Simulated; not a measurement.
Sn25O48 at 2 levels of theory: results, times and hardware

The system is a supercell of composition Sn25O48 with a charge of +1 per cell. A run at the HSE06 level (73 atoms, 1×1×1 shifted k mesh) needed 87 s, on one NVIDIA H100 GPU and 4 threads of an AMD EPYC 7R13 (Zen 3). Every run below took under five minutes.

Cell: 73 atoms, edges of 9.538, 9.538 and 9.636 Å, angles of 90°, 12.01 Å³ per atom. Single points with forces, populations and analysis of states, run with an electronic-structure code. Settings: a 1×1×1 shifted k mesh; spin-polarised; symmetry off. Each one ran with one NVIDIA H100 GPU and 4 threads of an AMD EPYC 7R13 (Zen 3).

Method  Basis        Gap (eV)  Largest force (eV/Å)  Net moment (μB)  Wall time
r²SCAN  PAW, 500 eV  0.06      0.239                 0.91             12 s
HSE06   PAW, 420 eV  0.31      0.402                 1.00             87 s

No cost ratio is given, since the runs differ in settings. At one k point in this cell, the results of HSE06 may be off.

The HSE06 run was launched with:
    dft run in.yaml --threads 4 --pin off --max-ram 61750MiB --runs-dir r --events-out ev --progress --plain --backend cuda --devices 0, --max-vram 37GiB

Times are wall-clock times, each measured once on a shared host, where other jobs can slow it. Other jobs may have used the GPU too. The program was a development build of December 2026, and later builds may differ in speed. With spin, its times can include a search for a lower state. Gaps lie between the cell's highest filled and lowest empty level on the k mesh. Results belong to these settings; their convergence is not shown here.
